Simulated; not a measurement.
# How long does r²SCAN take for SiBr4?

The system is a crystal of composition SiBr4. A run at the r²SCAN level (5 atoms, 4×4×4 k mesh) finished in 41 s, on 1 thread of an Arm Neoverse V1, building on an earlier run.

Cell: 5 atoms, space group P-43m, edges of 6.533 Å, angles of 90°, 55.77 Å³ per atom. Single points, run with an electronic-structure code. Settings: a 4×4×4 k mesh; no spin polarisation. Each one ran with 1 thread of an Arm Neoverse V1.
- PBE (plane waves to 420 eV with PAW; also forces, stress, bands on a path, DOS, Bader charges, populations and fields on a grid): 95 s; gap 4.07 eV, pressure 0.0 GPa, largest force 0.007 eV/Å
- r²SCAN (plane waves to 500 eV with PAW; started from an earlier run; also analysis of states): 41 s; gap 4.71 eV

No ratio is drawn from the two times, since the runs differ in settings.

The r²SCAN run was launched with `dft run input.yaml --threads 1 --pin off --max-ram 2048MiB --backend cpu --events-out ev --progress --plain --runs-dir out`.

Times are wall-clock times, each measured once on a host shared with other jobs, which makes it rough. The program was a development build of December 2026, and later builds may differ in speed. Gaps are read on the k mesh, which can miss the band edges. Results belong to these settings; their convergence is not shown here.
